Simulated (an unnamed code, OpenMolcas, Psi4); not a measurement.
BaF at 4 levels of theory: results, times and hardware

BaF has 2 atoms, and is taken here with a charge of +1 and with spin multiplicity 1.

Neighbour distances: Ba–F 1.98 Å. Single points, computed with OpenMolcas 26.06. Settings: core potential. Each run used 1 thread of an Arm Neoverse V1.

Method    Basis                       Energy (hartree)  HOMO–LUMO gap (eV)  Wall time  Notes
HF        def2-TZVP (71 functions)    −124.49902        14.87               2.8 s
mPW1PW91  def2-QZVPP (117 functions)  −125.26482        8.81                20 s       also forces

No cost ratio is given, since the runs differ in settings.

Another geometry was used too. Neighbour distances: Ba–F 2.15 Å. Single point, run with the unnamed code. Settings: def2-TZVP (71 functions); unrestricted; no search from other starts; core potential; CCSD(T) (1 frozen orbital). Result: energy −124.93683 hartree, correlation energy −0.43195 hartree.

Another geometry was used too. Neighbour distances: Ba–F 2.20 Å. Single point, run with Psi4 1.11. Settings: def2-mTZVP (52 functions); density fitting; core potential; B97-3c. Result: energy −125.25292 hartree, HOMO–LUMO gap 5.47 eV.

The CCSD(T)/def2-TZVP run was launched with:
    dft run job.yaml --threads 1 --pin off --max-ram 3480MiB --events-out events.jsonl --progress --plain --runs-dir runs

Times are wall-clock times, each measured once on a host shared with other jobs, which makes it rough. The unnamed code was a development build of December 2026. The results hold for the settings shown, and need not be converged.
